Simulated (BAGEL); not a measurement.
# Timings for BN2H3O: HF, B3LYP and more

BN2H3O (SMILES NBN=O) has 7 atoms, and is taken here as neutral and with spin multiplicity 1. A run at the B3LYP/6-311+G** level (106 basis functions) finished in 9.6 s in BAGEL, on 1 thread of an Arm Neoverse V2. Every run below took under ten seconds.

Neighbour distances: N–O 1.21 Å, B–N 1.33 to 1.41 Å, N–H 1.00 Å, B–H 1.18 Å. Single points, computed with BAGEL 1.2.2. Settings: 6-311+G** (106 functions); density fitting with qzvpp-jkfit. Each one ran with 1 thread of an Arm Neoverse V2.

| Method | Energy (hartree) | HOMO–LUMO gap (eV) | Dipole (D) | Wall time |
| --- | --- | --- | --- | --- |
| HF | −210.17655 | 10.92 | 2.69 | 1.3 s |
| B3LYP | −211.39608 | 2.43 | 2.35 | 9.6 s |
| PBE0 | −211.14429 | 2.92 | 2.34 | 8.1 s |

No ratio to HF is drawn for B3LYP or PBE0, because of a very short run.

The B3LYP run was launched with `BAGEL_NUM_THREADS=1 BAGEL input.json > input.out`.

Each time is the wall time of a single run on a host shared with other jobs, which makes it rough. The results hold for the settings shown, and need not be converged.
